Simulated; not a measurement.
InSi2H3I: results and run times by method

InSi2H3I (SMILES [SiH2][In]1[SiH][I]1) has 7 atoms, and is taken here as neutral and with spin multiplicity 2. A run at the r²SCAN-D4/def2-SVP level (103 basis functions) needed 12 s, on 2 threads of an AMD EPYC (Zen 3). Every run below took under a minute.

Neighbour distances: In–I 2.96 Å, Si–I 2.91 Å, In–Si 2.69 to 2.73 Å, Si–H 1.52 Å. Single points, computed with an electronic-structure code. Settings: unrestricted. Each run used 2 threads of an AMD EPYC (Zen 3).

Method     Basis                     Energy (hartree)  Wall time  Notes
r²SCAN-D4  def2-SVP (103 functions)  −1068.53992       12 s       no search from other starts; core potential
HF         STO-3G (75 functions)     −13106.46705      14 s

No cost ratio is given, since the runs differ in settings.

The r²SCAN-D4/def2-SVP run was launched with:
    dft run input.yaml --threads 2 --pin off --max-ram 4350MiB --events-out events.jsonl --progress --plain --runs-dir runs

Each time is the wall time of a single run on a shared host, where other jobs can slow it. The times of the program are those of a development build of December 2026. Unless noted, its times include a search for a lower state from other starts. Results belong to these settings; their convergence is not shown here.
